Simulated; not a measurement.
# LiH at 3 levels of theory: results, times and hardware

The system is a crystal of composition LiH. A run at the r²SCAN level (8 atoms, 12×12×12 k mesh) took 6.3 s, on 4 threads of an Arm Neoverse V2, building on an earlier run. Every run below took under a minute.

Cell: 8 atoms, space group R-3m, edges of 9.657 Å, angles of 16.7°, 8.12 Å³ per atom. Single points, run with an electronic-structure code. Settings: no spin polarisation. Each one ran with 4 threads of an Arm Neoverse V2.
- PBE (plane waves to 420 eV with PAW; 6×6×6 mesh; also forces and stress): 0.46 s; gap 3.62 eV, pressure 0.0 GPa, largest force 0.001 eV/Å
- PBEsol (plane waves to 420 eV with PAW; 12×12×12 mesh; also forces, stress, bands on a path, DOS, Bader charges, populations and fields on a grid): 20 s; gap 3.41 eV, pressure −0.7 GPa, largest force 0.007 eV/Å
- r²SCAN (plane waves to 500 eV with PAW; 12×12×12 mesh; started from an earlier run; also bands on a path): 6.3 s; gap 4.24 eV

No ratio to PBE is drawn for r²SCAN, since the runs differ in settings.

The r²SCAN run was launched with `dft run input.yaml --threads 4 --pin off --max-ram 8192MiB --backend cpu --events-out ev --progress --plain --runs-dir out`.

Times are wall-clock times, each measured once on a shared host, where other jobs can slow it. The program was a development build of December 2026, and later builds may differ in speed. Gaps are read on the k mesh, which can miss the band edges. Results belong to these settings; their convergence is not shown here.
